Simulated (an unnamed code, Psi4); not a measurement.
# Timings for SiH2S2: HF, MP3 and more

SiH2S2 has 5 atoms, and is taken here with a charge of −1 and with spin multiplicity 2. A run at the MP3/def2-SVPD level (94 basis functions) took 17 s in Psi4, on 1 thread of an Intel Xeon Platinum 8223CL (Skylake/Cascade Lake).

Neighbour distances: Si–S 2.14 to 2.15 Å, S–H 1.34 to 1.35 Å. Single points, run with Psi4 1.11. Settings: unrestricted. Each run used 1 thread of an Intel Xeon Platinum 8223CL (Skylake/Cascade Lake).

| Method | Basis | Energy (hartree) | Correlation energy (hartree) | Wall time | Notes |
| --- | --- | --- | --- | --- | --- |
| HF | 3-21G (43 functions) | −1079.70845 | – | 2.3 s | also forces |
| HSE06 | def2-SVPD (94 functions) | −1086.44995 | – | 65 s | also forces |
| TPSSh | def2-SVPD (94 functions) | −1086.84931 | – | 68 s |  |
| DSD-PBEP86 | def2-SVPD (94 functions) | −1085.86219 | – | 23 s | 15 frozen orbitals; density fitting for correlation |
| MP3 | def2-SVPD (94 functions) | −1085.27463 | −0.41468 | 17 s | 15 frozen orbitals |

No ratio to HF/3-21G is drawn for the higher levels, since the runs differ in settings. The highest filled level lies above zero in at least one run, where the extra charge is then held only by the finite basis.

The geometry is the same as above. Single points, computed with the unnamed code. Settings: unrestricted. Each run used 1 thread of an AMD EPYC 9R45 (Zen 5).

| Method | Basis | Energy (hartree) | Correlation energy (hartree) | Notes |
| --- | --- | --- | --- | --- |
| HF | def2-SVPD (94 functions) | −1084.85995 | – |  |
| B3LYP | 6-31G* (61 functions) | −1087.11094 | – |  |
| MP2 | def2-SVPD (94 functions) | −1085.23501 | −0.37505 | 15 frozen orbitals |

No ratio to HF/def2-SVPD is drawn for B3LYP/6-31G* or MP2/def2-SVPD, because of different settings or searches for a lower state. The highest filled level lies above zero in at least one run, where the extra charge is then held only by the finite basis.

The MP3/def2-SVPD run was launched with `python run_ase.py`.

Times are wall-clock times, each measured once on a host shared with other jobs, which makes it rough. Results belong to these settings; their convergence is not shown here.
